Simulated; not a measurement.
# CH5BOSi at 6 levels of theory: results, times and hardware

CH5BOSi has 9 atoms, and is taken here as neutral and with spin multiplicity 1. A run at the CCSD(T)/def2-TZVPP level (205 basis functions) finished in 84 s, on 2 threads of an Arm Neoverse V1.

Neighbour distances include: Si–C 1.79 Å, B–O 1.47 Å, B–C 1.30 Å, Si–H 1.49 Å. Single points, run with an electronic-structure code. Settings: def2-TZVPP (205 functions). Each one ran with 2 threads of an Arm Neoverse V1.

| Method | Energy (hartree) | Correlation energy (hartree) | HOMO–LUMO gap (eV) | Wall time | Notes |
| --- | --- | --- | --- | --- | --- |
| PBE-D4 | −430.27586 | – | – | 2.3 s |  |
| r²SCAN-D4 | −430.49244 | – | – | 5.5 s |  |
| B3LYP-D4 | −430.64124 | – | – | 3.2 s |  |
| PBE0-D4 | −430.31202 | – | 3.54 | 3.3 s |  |
| ωB97M-V | −430.51885 | – | – | 11 s |  |
| CCSD(T) | −429.86922 | −0.69329 | – | 84 s | 8 frozen orbitals |

On like hardware and at like settings, r²SCAN-D4 took about 2.4 times as long as PBE-D4, ωB97M-V about 4.5 times and CCSD(T) about 36 times.

The CCSD(T) run was launched with `dft run in.yaml --threads 2 --pin off --events-out ev --progress --plain --max-ram 4352MiB`.

Each time is the wall time of a single run on a host shared with other jobs, which makes it rough. The program was a development build of December 2026, and later builds may differ in speed. Unless noted, its times include a search for a lower state from other starts. The results hold for the settings shown, and need not be converged.
